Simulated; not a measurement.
# C8H6BF3Se at 2 levels of theory: results, times and hardware

C8H6BF3Se (SMILES FB(F)Cc1ccc(F)c2c1[Se]C2) has 19 atoms, and is taken here as neutral and with spin multiplicity 1. A run at the r²SCAN-D4/def2-SVP level (230 basis functions) needed 3.0 s, on 8 threads of an Intel Xeon Platinum 8259CL (Cascade Lake). Every run below took under ten seconds.

Neighbour distances include: C–Se 1.91 to 2.01 Å, C–F 1.35 Å, B–F 1.31 to 1.32 Å, C–C 1.37 to 1.51 Å. Single points, run with an electronic-structure code. Each one ran with 8 threads of an Intel Xeon Platinum 8259CL (Cascade Lake).

| Method | Basis | Energy (hartree) | HOMO–LUMO gap (eV) | Wall time | Notes |
| --- | --- | --- | --- | --- | --- |
| r²SCAN-D4 | def2-SVP (230 functions) | −3033.41889 | 3.74 | 3.0 s | no search from other starts |
| HF | STO-3G (84 functions) | −2994.89833 | – | 0.67 s |  |

No cost ratio is given, since the runs differ in settings.

The r²SCAN-D4/def2-SVP run was launched with `dft run input.yaml --threads 8 --pin off --max-ram 13920MiB --events-out events.jsonl --progress --plain --runs-dir runs`.

Times are wall-clock times, each measured once on a host shared with other jobs, which makes it rough. The program was a development build of December 2026, and later builds may differ in speed. Unless noted, its times include a search for a lower state from other starts. Results belong to these settings; their convergence is not shown here.
